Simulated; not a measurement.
How long does PBE0 take for SOF?

SOF (SMILES [O-]SF) has 3 atoms, and is taken here with a charge of −1 and with spin multiplicity 3, which need not be its ground state. A run at the PBE0/def2-TZVPD level (126 basis functions) took 2.2 s, on 2 threads of an Intel Xeon at 2.7 GHz. Every run below took under ten seconds.

Neighbour distances: S–F 1.77 Å, S–O 1.53 Å. Single point, run with an electronic-structure code. Settings: def2-TZVPD (126 functions); unrestricted. PBE0 took 2.2 s on 2 threads of an Intel Xeon at 2.7 GHz. Result: energy −573.00116 hartree.

Another geometry was used too. Neighbour distances: S–F 1.82 Å, S–O 1.51 Å. Single point, run with an electronic-structure code. Settings: def2-SVPD (73 functions); unrestricted; no search from other starts. r²SCAN-D4 took 1.2 s on 2 threads of an Intel Xeon at 2.7 GHz. Result: energy −572.86996 hartree.

The PBE0/def2-TZVPD run was launched with:
    dft run input.yaml --threads 2 --pin off --max-ram 4350MiB --events-out events.jsonl --progress --plain --runs-dir runs

Each time is the wall time of a single run on a host shared with other jobs, which makes it rough. The program was a development build of December 2026, and later builds may differ in speed. Unless noted, its times include a search for a lower state from other starts. Results belong to these settings; their convergence is not shown here.
